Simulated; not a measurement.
# Mg4S4 at 3 levels of theory: results, times and hardware

Mg4S4 has 8 atoms, and is taken here as neutral and with spin multiplicity 3, which need not be its ground state. A run at the PBE0-D4/def2-TZVP level (276 basis functions) needed 3.5 min, on 4 threads of an Arm Neoverse V1. Every run below took under five minutes.

Neighbour distances: Mg–S 2.45 Å, Mg–Mg 2.98 Å. Single points, run with an electronic-structure code. Settings: def2-TZVP (276 functions); unrestricted; no search from other starts. Each run used 4 threads of an Arm Neoverse V1.

| Method | Energy (hartree) | Wall time | Notes |
| --- | --- | --- | --- |
| PBE-D4 | −2392.31985 | 68 s | started from an earlier run |
| r²SCAN-D4 | −2393.27993 | 1.9 min | started from an earlier run |
| PBE0-D4 | −2392.50641 | 3.5 min |  |

No ratio to PBE-D4 is drawn for r²SCAN-D4 or PBE0-D4, because of different settings or a start from an earlier run.

The PBE0-D4 run was launched with `dft run in.yaml --threads 4 --pin off --events-out ev --progress --plain --max-ram 4787MiB`.

Times are wall-clock times, each measured once on a shared host, where other jobs can slow it. The program was a development build of December 2026, and later builds may differ in speed. The results hold for the settings shown, and need not be converged.
